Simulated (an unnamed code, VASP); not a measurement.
# MgH2: results and run times by method

The system is a crystal of composition MgH2. A run at the HSE06 level (3 atoms, 6×6×4 k mesh) needed 2.0 min in the unnamed code, on 1 thread of an Arm Neoverse V2.

Cell: 3 atoms, space group P-3m1, edges of 3.019, 3.019 and 5.240 Å, angles of 90°, 90° and 120°, 13.78 Å³ per atom. Single points, run with the unnamed code. Settings: plane waves to 420 eV with PAW; no spin polarisation. Each run used 1 thread of an Arm Neoverse V2.
- PBE (12×12×6 mesh; started from an earlier run; also analysis of states): 2.5 s; gap 4.58 eV
- HSE06 (6×6×4 mesh; also forces, stress, bands on a path, DOS and populations): 2.0 min; gap 5.86 eV, pressure −0.6 GPa, largest force 0.038 eV/Å

No cost ratio is given, since the runs differ in settings.

Starting cell: 3 atoms, space group P-3m1, edges of 3.002, 3.002 and 4.381 Å, angles of 90°, 90° and 120°, 11.40 Å³ per atom. Relaxation of cell and atoms, run with VASP 6.6.1. Settings: plane waves to 660 eV with PAW (H, Mg); a 12×12×6 k mesh; no spin polarisation; r²SCAN+rVV10. Result: relaxed volume 11.28 Å³/atom, gap 4.59 eV.

r²SCAN+rVV10 includes a first relaxation with PBE.

The HSE06 run was launched with `dft run input.yaml --threads 1 --pin off --max-ram 2560MiB --backend cpu --events-out ev --progress --plain --runs-dir out`.

Times are wall-clock times, each measured once on a host shared with other jobs, which makes it rough. The unnamed code was a development build of December 2026, and later builds may differ in speed. Gaps are read on the k mesh, which can miss the band edges. Results belong to these settings; their convergence is not shown here.
